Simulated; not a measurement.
# C3H2ClF3: results and run times by method

C3H2ClF3 (SMILES FC(F)(F)C=CCl) has 9 atoms, and is taken here as neutral and with spin multiplicity 1. A run at the CCSD(T)/def2-SVP level (112 basis functions) took 29 s, on 2 threads of an AMD EPYC 7R43 (Zen 3).

Neighbour distances: C–Cl 1.72 Å, C–F 1.34 to 1.35 Å, C–C 1.34 to 1.49 Å, C–H 1.09 Å. Single points, computed with an electronic-structure code. Each one ran with 2 threads of an AMD EPYC 7R43 (Zen 3).
- MP2 (def2-TZVPP, 256 functions; 11 frozen orbitals): 16 s; energy −874.16222 hartree, correlation energy −1.40202 hartree
- CCSD(T) (def2-SVP, 112 functions; 11 frozen orbitals): 29 s; energy −873.23432 hartree, correlation energy −1.13835 hartree

No cost ratio is given, since the runs differ in settings.

Another geometry was used too. Neighbour distances: C–Cl 1.70 Å, C–F 1.34 Å, C–C 1.33 to 1.50 Å, C–H 1.08 Å. Single point, computed with an electronic-structure code. Settings: def2-SVP (112 functions); no search from other starts. r²SCAN-D4 took 3.6 s on 2 threads of an AMD EPYC 7R43 (Zen 3). Result: energy −874.55715 hartree, HOMO–LUMO gap 5.39 eV.

The CCSD(T)/def2-SVP run was launched with `dft run input.yaml --threads 2 --pin off --max-ram 5220MiB --events-out events.jsonl --progress --plain --runs-dir runs`.

Each time is the wall time of a single run on a host shared with other jobs, which makes it rough. The times of the program are those of a development build of December 2026. Unless noted, its times include a search for a lower state from other starts. Results belong to these settings; their convergence is not shown here.
